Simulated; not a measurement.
# Timings for Tl2PbCl4: PBEsol and r²SCAN

The system is a crystal of composition Tl2PbCl4. A relaxation of cell and atoms at the r²SCAN+rVV10 level (7 atoms, 6×6×6 k mesh) finished in 2.6 min, on 4 threads of an Arm Neoverse V1. Every run below took under five minutes.

Starting cell: 7 atoms, space group R-3m, edges of 14.897 Å, angles of 16.8°, 34.34 Å³ per atom. Relaxation of cell and atoms, run with an electronic-structure code. Further output: fields on a grid. Settings: plane waves to 500 eV with PAW; a 6×6×6 k mesh; no spin polarisation. r²SCAN+rVV10 took 2.6 min on 4 threads of an Arm Neoverse V1. Result: relaxed volume 32.88 Å³/atom, gap 0.86 eV.

Starting cell: 7 atoms, space group P1, edges of 14.713, 14.707 and 14.695 Å, angles of 17°, 17.1° and 16.8°, 33.69 Å³ per atom. Relaxation of cell and atoms, run with an electronic-structure code. Settings: plane waves to 420 eV with PAW; a 6×6×6 k mesh; no spin polarisation. PBEsol took 4.2 min on 4 threads of an Arm Neoverse V1. Result: relaxed volume 34.43 Å³/atom, gap 0.77 eV.

The r²SCAN+rVV10 run was launched with `dft run input.yaml --threads 4 --pin off --max-ram 4608MiB --backend cpu --events-out ev --progress --plain --runs-dir out`.

Each time is the wall time of a single run on a host shared with other jobs, which makes it rough. The times of the program are those of a development build of December 2026. Gaps are read on the k mesh, which can miss the band edges. The results hold for the settings shown, and need not be converged.
